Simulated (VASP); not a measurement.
# Timings for K2TaNbO6: PBEsol, HSE06 and more

The system is a periodic cell of composition K2TaNbO6. A run at the HSE06 level (40 atoms, 1×1×1 k mesh) took 13 min in VASP, with 1 MPI rank on an Intel Xeon Platinum 8259CL (Cascade Lake).

Cell: 40 atoms, space group Cc, edges of 7.987 Å, angles of 90°, 12.74 Å³ per atom. Single points with forces and stress, computed with VASP 6.6.1. Settings: plane waves to 520 eV with PAW (K_sv, Nb_sv, O, Ta_pv); no spin polarisation.

| Method | k mesh | Gap (eV) | Pressure (GPa) | Largest force (eV/Å) | Wall time | Hardware | Notes |
| --- | --- | --- | --- | --- | --- | --- | --- |
| PBEsol | 1×1×1 shifted | 2.81 | 0.4 | 0.252 | 8.4 min | 1 MPI rank, Intel Xeon Platinum 8488C (Sapphire Rapids) | symmetry off |
| r²SCAN | 1×1×1 | 2.30 | 3.2 | 3.301 | 6.4 min | 1 MPI rank, Intel Xeon Platinum 8488C (Sapphire Rapids) |  |
| HSE06 | 1×1×1 | 3.28 | 1.0 | 3.387 | 13 min | 1 MPI rank, Intel Xeon Platinum 8259CL (Cascade Lake) | PRECFOCK = Fast |

No ratio to PBEsol is drawn for r²SCAN or HSE06, since the runs differ in hardware or settings. The times of r²SCAN and HSE06 include a first step with PBE, which took 93 s and 2.4 min.

Each step of the HSE06 run was launched with `mpirun -np 1 vasp_gam > vasp.out`.

Times are wall-clock times, each measured once on a host shared with other jobs, which makes it rough. Gaps are read on the k mesh, which can miss the band edges. The 1×1×1 mesh is coarse, and a denser one would cost more. Results belong to these settings; their convergence is not shown here.
